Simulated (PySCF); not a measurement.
# How long does PBE0 take for C5H7Cl?

C5H7Cl (SMILES ClCC1C2CC12) has 13 atoms, and is taken here as neutral and with spin multiplicity 1. An NMR calculation at the PBE0/pcSseg-1 level (144 basis functions) took 12 s in PySCF, on 1 thread of an Arm Neoverse V1.

Neighbour distances: C–Cl 1.79 Å, C–C 1.48 to 1.50 Å, C–H 1.07 to 1.09 Å. NMR calculations with field gradients, run with PySCF 2.14.0 (with in-house routines). Settings: density fitting. Each one ran with 1 thread of an Arm Neoverse V1.

| Method | Basis | Mean C shielding (ppm) | Mean H shielding (ppm) | HOMO–LUMO gap (eV) | Wall time |
| --- | --- | --- | --- | --- | --- |
| PBE0 | pcSseg-1 (144 functions) | 159.9 | 29.91 | 8.33 | 12 s |
| X3LYP | 6-31++G** (154 functions) | 168.2 | 30.05 | 7.05 | 14 s |

No cost ratio is given, since the runs differ in settings.

Each time is the wall time of a single run on a host shared with other jobs, which makes it rough. The results hold for the settings shown, and need not be converged.
